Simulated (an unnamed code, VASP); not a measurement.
# W2Ge at 2 levels of theory: results, times and hardware

The system is a crystal of composition W2Ge. A relaxation of cell and atoms at the r²SCAN level (6 atoms, 6×6×6 k mesh) finished in 52 s in the unnamed code, on 1 thread of an Arm Neoverse V1.

Starting cell: 6 atoms, space group Fd-3m, edges of 4.949 Å, angles of 60°, 14.28 Å³ per atom. Relaxation of cell and atoms, computed with the unnamed code. Settings: plane waves to 500 eV with PAW; a 6×6×6 k mesh; no spin polarisation. r²SCAN took 52 s on 1 thread of an Arm Neoverse V1. Result: relaxed volume 17.22 Å³/atom, no gap.

Starting cell: 6 atoms, space group Fd-3m, edges of 5.296 Å, angles of 60°, 17.51 Å³ per atom. Relaxation of cell and atoms, run with VASP 6.6.1. Settings: plane waves to 600 eV with PAW (Ge_d, W_sv); a 10×10×10 k mesh; no spin polarisation; PBE. Result: relaxed volume 17.70 Å³/atom, no gap.

The r²SCAN run was launched with `dft run input.yaml --threads 1 --pin off --max-ram 2560MiB --backend cpu --events-out ev --progress --plain --runs-dir out`.

Times are wall-clock times, each measured once on a shared host, where other jobs can slow it. The times of the unnamed code are those of a development build of December 2026. The results hold for the settings shown, and need not be converged.
